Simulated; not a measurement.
# AgSiSF2 at 2 levels of theory: results, times and hardware

The system is a crystal of composition AgSiSF2. A run at the r²SCAN level (10 atoms, 6×6×4 k mesh) needed 44 s, on 1 thread of an Intel Xeon 6975P-C (Granite Rapids).

Cell: 10 atoms, space group C2/m, edges of 6.251, 6.251 and 10.126 Å, angles of 120.1°, 120.1° and 59.3°, 27.78 Å³ per atom. Single points, run with an electronic-structure code. Settings: a 6×6×4 k mesh; no spin polarisation. Each run used 1 thread of an Intel Xeon 6975P-C (Granite Rapids).
- PBE (plane waves to 420 eV with PAW; started from an earlier run; also analysis of states): 27 s; gap 3.21 eV
- r²SCAN (plane waves to 500 eV with PAW; also forces and stress): 44 s; gap 3.57 eV, pressure −1.5 GPa, largest force 0.596 eV/Å

No cost ratio is given, since the runs differ in settings. The forces show that the atoms are well away from equilibrium.

The r²SCAN run was launched with `dft run input.yaml --threads 1 --pin off --max-ram 2560MiB --backend cpu --events-out ev --progress --plain --runs-dir out`.

Times are wall-clock times, each measured once on a host shared with other jobs, which makes it rough. The times of the program are those of a development build of December 2026. Gaps are read on the k mesh, which can miss the band edges. Results belong to these settings; their convergence is not shown here.
